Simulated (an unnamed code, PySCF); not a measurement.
# The cost of calculations on CH5FSi

CH5FSi (SMILES FC[SiH3]) has 8 atoms, and is taken here as neutral and with spin multiplicity 1. A run at the CCSD(T)/def2-TZVPP level (174 basis functions) needed 23 s in the unnamed code, on 2 threads of an Arm Neoverse V2.

Neighbour distances: Si–C 1.90 Å, C–F 1.39 Å, Si–H 1.48 to 1.49 Å, C–H 1.10 Å. Single points, computed with the unnamed code. Each run used 2 threads of an Arm Neoverse V2.

| Method | Basis | Energy (hartree) | Correlation energy (hartree) | HOMO–LUMO gap (eV) | Dipole (D) | Wall time | Notes |
| --- | --- | --- | --- | --- | --- | --- | --- |
| LDA | def2-TZVPP (174 functions) | −428.29194 | – | 6.82 | – | 0.85 s |  |
| BLYP-D4 | def2-TZVPP (174 functions) | −430.46813 | – | 6.90 | – | 1.4 s |  |
| B97M-V | def2-TZVPP (174 functions) | −430.38375 | – | 7.53 | – | 7.0 s |  |
| r²SCAN-D4 | def2-TZVPP (174 functions) | −430.40047 | – | 7.72 | 1.51 | 3.5 s | also forces |
| HSE06-D4 | def2-TZVPP (174 functions) | −430.21477 | – | 8.46 | – | 1.9 s |  |
| PBE0-D4 | def2-TZVPP (174 functions) | −430.22851 | – | 9.24 | – | 1.7 s |  |
| ωB97X-V | def2-TZVPP (174 functions) | −430.40574 | – | 13.58 | – | 5.5 s |  |
| PBE-QIDH | def2-TZVPP (174 functions) | −430.12278 | – | – | – | 3.1 s | 7 frozen orbitals |
| MP2 | def2-QZVPP (334 functions) | −429.81565 | −0.59819 | – | – | 10 s | 7 frozen orbitals |
| RPA@PBE | def2-TZVPP (174 functions) | −430.09952 | −0.93865 | – | – | 3.2 s | 7 frozen orbitals |
| CCSD(T) | def2-TZVPP (174 functions) | −429.80942 | −0.60753 | – | – | 23 s | 7 frozen orbitals |

At the same numerical settings on the same kind of machine, PBE-QIDH/def2-TZVPP took about 2.2 times as long as BLYP-D4/def2-TZVPP, RPA@PBE/def2-TZVPP about 2.3 times and CCSD(T)/def2-TZVPP about 16 times. No ratio to BLYP-D4/def2-TZVPP is drawn for r²SCAN-D4/def2-TZVPP or MP2/def2-QZVPP, since the runs differ in settings.

Another geometry was used too. Neighbour distances: Si–C 1.90 Å, C–F 1.38 Å, Si–H 1.49 to 1.50 Å, C–H 1.10 Å. NMR calculations, run with PySCF 2.14.0 (with in-house routines). Settings: pcSseg-2 (185 functions); density fitting. Each one ran with 1 thread of an AMD EPYC 7R43 (Zen 3).

| Method | Mean C shielding (ppm) | Mean H shielding (ppm) | HOMO–LUMO gap (eV) |
| --- | --- | --- | --- |
| PBE | 100.0 | 26.82 | 6.71 |
| PBE0 | 108.2 | 27.01 | 8.96 |

The CCSD(T)/def2-TZVPP run was launched with `dft run in.yaml --threads 2 --pin off --events-out ev --progress --plain --max-ram 4352MiB`.

Each time is the wall time of a single run on a host shared with other jobs, which makes it rough. The times of the unnamed code are those of a development build of December 2026. Unless noted, its times include a search for a lower state from other starts. The results hold for the settings shown, and need not be converged.
